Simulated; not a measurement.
# What r²SCAN and HSE06 cost for Hf15BiO32

The system is a supercell of composition Hf15BiO32 with a charge of +1 per cell. A run at the HSE06 level (48 atoms, 1×1×1 shifted k mesh) needed 27 s, on one NVIDIA H100 GPU and 4 threads of an AMD EPYC 7R13 (Zen 3). Every run below took under a minute.

Cell: 48 atoms, edges of 10.192, 10.353 and 5.271 Å, angles of 90°, 99.6° and 90°, 11.42 Å³ per atom. Single points with forces, populations and analysis of states, run with an electronic-structure code. Settings: a 1×1×1 shifted k mesh; no spin polarisation; symmetry off. Each run used one NVIDIA H100 GPU and 4 threads of an AMD EPYC 7R13 (Zen 3).
- r²SCAN (plane waves to 500 eV with PAW): 6.8 s; gap 2.06 eV, largest force 0.291 eV/Å
- HSE06 (plane waves to 420 eV with PAW): 27 s; gap 3.06 eV, largest force 0.654 eV/Å

No ratio is drawn from the two times, since the runs differ in settings. At one k point in this cell, the results of HSE06 may be off.

The HSE06 run was launched with `dft run in.yaml --threads 4 --pin off --max-ram 42750MiB --runs-dir r --events-out ev --progress --plain --backend cuda --devices 0, --max-vram 37GiB`.

Each time is the wall time of a single run on a host shared with other jobs, which makes it rough. Other jobs may have used the GPU too. The program was a development build of December 2026, and later builds may differ in speed. Gaps lie between the cell's highest filled and lowest empty level on the k mesh. The 1×1×1 mesh is coarse, and a denser one would cost more. Results belong to these settings; their convergence is not shown here.
